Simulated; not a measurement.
# Timings for Li3Sn: PBE, CCSD(T) and more

Li3Sn has 4 atoms, and is taken here with a charge of +1 and with spin multiplicity 3, which need not be its ground state. A run at the CCSD(T)/def2-TZVPP level (107 basis functions) finished in 8.0 s, on 4 threads of an Arm Neoverse V1, building on an earlier run. Every run below took under ten seconds.

Neighbour distances: Li–Sn 2.65 to 2.67 Å. Single points, run with an electronic-structure code. Settings: unrestricted; no search from other starts; core potential; started from an earlier run. Hardware for each run: 4 threads of an Arm Neoverse V1.

| Method | Basis | Energy (hartree) | Correlation energy (hartree) | Wall time | Notes |
| --- | --- | --- | --- | --- | --- |
| BLYP-D4 | def2-TZVP (92 functions) | −236.63921 | – | 1.3 s |  |
| PBE-D4 | def2-TZVP (92 functions) | −236.62416 | – | 1.1 s |  |
| r²SCAN-D4 | def2-TZVP (92 functions) | −236.76757 | – | 2.7 s |  |
| BHLYP-D4 | def2-TZVP (92 functions) | −236.62905 | – | 2.6 s |  |
| r²SCANh-D4 | def2-TZVP (92 functions) | −236.75677 | – | 2.9 s |  |
| ωB97X-V | def2-TZVP (92 functions) | −236.65232 | – | 3.9 s |  |
| MP2 | def2-TZVP (92 functions) | −235.97968 | −0.39564 | 0.70 s | 4 frozen orbitals |
| RPA@PBE | def2-TZVP (92 functions) | −236.19462 | −0.63144 | 1.9 s | 4 frozen orbitals |
| CCSD(T) | def2-TZVPP (107 functions) | −236.00598 | −0.42049 | 8.0 s | 4 frozen orbitals |

No ratio to PBE-D4/def2-TZVP is drawn for the higher levels, because of different settings or a start from an earlier run.

The CCSD(T)/def2-TZVPP run was launched with `dft run in.yaml --threads 4 --pin off --events-out ev --progress --plain --max-ram 3916MiB`.

Times are wall-clock times, each measured once on a host shared with other jobs, which makes it rough. The times of the program are those of a development build of December 2026. The results hold for the settings shown, and need not be converged.
